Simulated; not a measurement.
# How long does CCSD(T) take for HfSiN2H10O4?

HfSiN2H10O4 has 18 atoms, and is taken here as neutral and with spin multiplicity 1. A run at the CCSD(T)/def2-TZVPP level (424 basis functions) needed 54 s, on one NVIDIA H100 GPU and 4 threads of an AMD EPYC 7R13 (Zen 3). Every run below took under a minute.

Neighbour distances include: Hf–Si 3.19 Å, Hf–O 1.94 to 2.12 Å, Hf–N 2.34 Å, Si–O 1.74 Å. The geometry comes from a search for a transition state. Single points, run with an electronic-structure code. Settings: core potential. Each one ran with one NVIDIA H100 GPU and 4 threads of an AMD EPYC 7R13 (Zen 3).

| Method | Basis | Energy (hartree) | Correlation energy (hartree) | HOMO–LUMO gap (eV) | Wall time | Notes |
| --- | --- | --- | --- | --- | --- | --- |
| BLYP-D4 | def2-TZVPP (424 functions) | −754.37859 | – | – | 4.3 s |  |
| PBE-D4 | def2-TZVPP (424 functions) | −753.89323 | – | – | 4.1 s |  |
| B97M-V | def2-TZVPP (424 functions) | −754.28640 | – | – | 7.0 s |  |
| r²SCAN-D4 | def2-TZVPP (424 functions) | −754.26612 | – | – | 4.5 s |  |
| B3LYP-D4 | def2-TZVPP (424 functions) | −754.53344 | – | – | 4.0 s |  |
| PBE0-D4 | def2-TZVPP (424 functions) | −753.88945 | – | 7.30 | 5.5 s |  |
| ωB97M-V | def2-TZVPP (424 functions) | −754.23230 | – | – | 8.0 s |  |
| B2PLYP | def2-TZVPP (424 functions) | −753.96705 | – | – | 6.5 s | 11 frozen orbitals |
| MP2 | def2-QZVPP (793 functions) | −753.19962 | −2.06441 | – | 9.5 s | 11 frozen orbitals |
| RPA@PBE | def2-TZVPP (424 functions) | −753.90233 | −2.91834 | – | 8.0 s | 11 frozen orbitals |
| CCSD(T) | def2-TZVPP (424 functions) | −753.09837 | −1.99254 | – | 54 s | 11 frozen orbitals |

No ratio to PBE-D4/def2-TZVPP is drawn for the higher levels, because of different settings or a GPU on a shared host.

The CCSD(T)/def2-TZVPP run was launched with `dft run in.yaml --threads 4 --pin off --events-out ev --progress --plain --max-ram 46080MiB --backend cuda --devices 0, --max-vram 37GiB`.

Times are wall-clock times, each measured once on a host shared with other jobs, which makes it rough. Other jobs may have used the GPU too. The times of the program are those of a development build of December 2026. Unless noted, its times include a search for a lower state from other starts. Results belong to these settings; their convergence is not shown here.
